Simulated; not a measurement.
# The cost of calculations on CH4OSi2

CH4OSi2 has 8 atoms, and is taken here as neutral and with spin multiplicity 1. A run at the CCSD(T)/def2-TZVPP level (202 basis functions) took 24 s, on 2 threads of an AMD EPYC 9R45 (Zen 5). Every run below took under a minute.

Neighbour distances: Si–Si 2.25 Å, Si–O 1.52 Å, C–H 1.09 to 1.14 Å. No bond of normal length joins CH4 and Si2O, which come within 1.99 Å. Single points, run with an electronic-structure code. Settings: def2-TZVPP (202 functions). Hardware for each run: 2 threads of an AMD EPYC 9R45 (Zen 5).

| Method | Energy (hartree) | Correlation energy (hartree) | HOMO–LUMO gap (eV) | Wall time | Notes |
| --- | --- | --- | --- | --- | --- |
| PBE-D4 | −694.27642 | – | – | 0.95 s |  |
| r²SCAN-D4 | −694.57461 | – | – | 1.7 s |  |
| B3LYP-D4 | −694.74692 | – | – | 1.3 s |  |
| PBE0-D4 | −694.31870 | – | 2.26 | 1.4 s |  |
| ωB97M-V | −694.60543 | – | – | 4.2 s |  |
| CCSD(T) | −693.57970 | −0.71045 | – | 24 s | 12 frozen orbitals |

At the same numerical settings on the same kind of machine, ωB97M-V took about 2.4 times as long as r²SCAN-D4, and CCSD(T) about 14 times.

The CCSD(T) run was launched with `dft run in.yaml --threads 2 --pin off --events-out ev --progress --plain --max-ram 4352MiB`.

Each time is the wall time of a single run on a host shared with other jobs, which makes it rough. The times of the program are those of a development build of December 2026. Unless noted, its times include a search for a lower state from other starts. The results hold for the settings shown, and need not be converged.
